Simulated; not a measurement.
# Timings for C5H10Cl2: r²SCAN, CCSD(T) and more

C5H10Cl2 (SMILES CC(Cl)C(C)(C)Cl) has 17 atoms, and is taken here as neutral and with spin multiplicity 1. A run at the CCSD(T)/def2-SVP level (156 basis functions) needed 45 s, on 4 threads of an Arm Neoverse V1. Every run below took under a minute.

Neighbour distances: C–Cl 1.83 to 1.86 Å, C–C 1.52 to 1.55 Å, C–H 1.10 Å. Single points, run with an electronic-structure code. Each run used 4 threads of an Arm Neoverse V1.
- MP2 (def2-TZVPP, 379 functions; 15 frozen orbitals): 14 s; energy −1115.53011 hartree, correlation energy −1.26328 hartree
- CCSD(T) (def2-SVP, 156 functions; 15 frozen orbitals): 45 s; energy −1114.85079 hartree, correlation energy −1.10994 hartree

No cost ratio is given, since the runs differ in settings.

Another geometry was used too. Neighbour distances: C–Cl 1.80 Å, C–C 1.52 to 1.53 Å, C–H 1.09 Å. Single point, run with an electronic-structure code. Settings: def2-SVP (156 functions); no search from other starts. r²SCAN-D4 took 2.5 s on 4 threads of an Arm Neoverse V1. Result: energy −1116.35808 hartree.

The CCSD(T)/def2-SVP run was launched with `dft run input.yaml --threads 4 --pin off --max-ram 7830MiB --events-out events.jsonl --progress --plain --runs-dir runs`.

Times are wall-clock times, each measured once on a host shared with other jobs, which makes it rough. The program was a development build of December 2026, and later builds may differ in speed. Unless noted, its times include a search for a lower state from other starts. Results belong to these settings; their convergence is not shown here.
